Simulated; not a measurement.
# The cost of calculations on RuGe

RuGe has 2 atoms, and is taken here as neutral and with spin multiplicity 1. A run at the B2PLYP/def2-QZVPP level (177 basis functions) took 23 s, on one NVIDIA H100 GPU and 2 threads of an AMD EPYC 7R13 (Zen 3). Every run below took under five minutes.

Neighbour distances: Ru–Ge 2.13 Å. Single points, run with an electronic-structure code. Settings: core potential.

| Method | Basis | Energy (hartree) | Correlation energy (hartree) | Dipole (D) | Wall time | Hardware | Notes |
| --- | --- | --- | --- | --- | --- | --- | --- |
| PBE | def2-SVP (63 functions) | −2171.26993 | – | – | 36 s | 1 thread, Arm Neoverse V1 | unrestricted |
| r²SCAN | def2-SVP (63 functions) | −2171.57680 | – | 1.34 | 88 s | 1 thread, Arm Neoverse V1 | unrestricted; also forces |
| HF | def2-SVP (63 functions) | −2169.14914 | – | – | 13 s | 1 thread, Arm Neoverse V1 | unrestricted |
| B3LYP | def2-SVP (63 functions) | −2171.62037 | – | – | 29 s | 1 thread, Arm Neoverse V1 | unrestricted |
| CAM-B3LYP | def2-SVP (63 functions) | −2171.59900 | – | – | 46 s | 1 thread, Arm Neoverse V1 | unrestricted |
| ωB97X-V | def2-SVP (63 functions) | −2171.27952 | – | – | 2.4 min | 1 thread, Arm Neoverse V1 | unrestricted |
| B2PLYP | def2-SVP (63 functions) | −2170.90939 | – | – | 56 s | 1 thread, Arm Neoverse V1 | 18 frozen orbitals; unrestricted |
| B2PLYP | def2-QZVPP (177 functions) | −2171.28108 | – | – | 23 s | 1 × NVIDIA H100 + 2 threads, AMD EPYC 7R13 (Zen 3) | 18 frozen orbitals; unrestricted |
| RPA@PBE | def2-SVP (63 functions) | −2169.52579 | −0.49426 | – | 34 s | 1 thread, Arm Neoverse V1 | 18 frozen orbitals; unrestricted |
| CCSDT(Q) | def2-SVP (63 functions) | −2169.41774 | −0.39234 | – | 67 s | 1 thread, Arm Neoverse V1 | 18 frozen orbitals |

No ratio to PBE/def2-SVP is drawn for the higher levels, because of different hardware or settings or searches for a lower state. ⟨S²⟩ of the unrestricted determinant reaches 2.53, against 0.00 for a pure spin state. The T1 diagnostic reaches 0.088, so coupled cluster is less dependable here than usual.

The B2PLYP/def2-QZVPP run was launched with `dft run in.yaml --threads 2 --pin off --events-out ev --progress --plain --max-ram 23808MiB --backend cuda --devices 0, --max-vram 18GiB`.

Times are wall-clock times, each measured once on a shared host, where other jobs can slow it. Other jobs may have used the GPU too. The program was a development build of December 2026, and later builds may differ in speed. Unless noted, its times include a search for a lower state from other starts. Results belong to these settings; their convergence is not shown here.
